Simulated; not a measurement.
What PBE and CCSD(T) cost for CH7BGeS

CH7BGeS (SMILES BS[CH2][GeH3]) has 11 atoms, and is taken here as neutral and with spin multiplicity 1. A run at the CCSD(T)/def2-TZVPP level (250 basis functions) finished in 2.4 min, on 4 threads of an Arm Neoverse V2.

Neighbour distances include: Ge–C 1.97 Å, C–S 1.81 Å, B–S 1.75 Å, Ge–H 1.54 Å. Single points, computed with an electronic-structure code. Each run used 4 threads of an Arm Neoverse V2.

Method     Basis                       Energy (hartree)  Correlation energy (hartree)  HOMO–LUMO gap (eV)  Dipole (D)  Wall time  Notes
PBE-D4     def2-TZVPP (250 functions)  −2541.80792       –                             4.37                1.63        2.4 s      also forces
r²SCAN-D4  def2-TZVPP (250 functions)  −2542.31810       –                             4.86                1.62        4.6 s      also forces
B3LYP-D4   def2-TZVPP (250 functions)  −2542.48815       –                             5.95                1.56        4.5 s      also forces
PBE0-D4    def2-TZVPP (250 functions)  −2541.91332       –                             6.36                –           3.0 s
ωB97X-V    def2-TZVPP (250 functions)  −2542.13193       –                             10.73               –           7.5 s
B2PLYP     def2-TZVPP (250 functions)  −2541.83067       –                             –                   –           5.5 s      16 frozen orbitals
MP2        def2-QZVPP (483 functions)  −2540.63877       −1.02014                      –                   –           21 s       16 frozen orbitals
CCSD(T)    def2-TZVPP (250 functions)  −2540.36698       −0.80477                      –                   –           2.4 min    16 frozen orbitals

On like hardware and at like settings, r²SCAN-D4/def2-TZVPP took about 2.0 times as long as PBE-D4/def2-TZVPP, and B3LYP-D4/def2-TZVPP about 1.9 times. No ratio to PBE-D4/def2-TZVPP is drawn for the other higher levels, since the runs differ in settings.

The CCSD(T)/def2-TZVPP run was launched with:
    dft run in.yaml --threads 4 --pin off --events-out ev --progress --plain --max-ram 10444MiB

Each time is the wall time of a single run on a host shared with other jobs, which makes it rough. The program was a development build of December 2026, and later builds may differ in speed. Unless noted, its times include a search for a lower state from other starts. The results hold for the settings shown, and need not be converged.
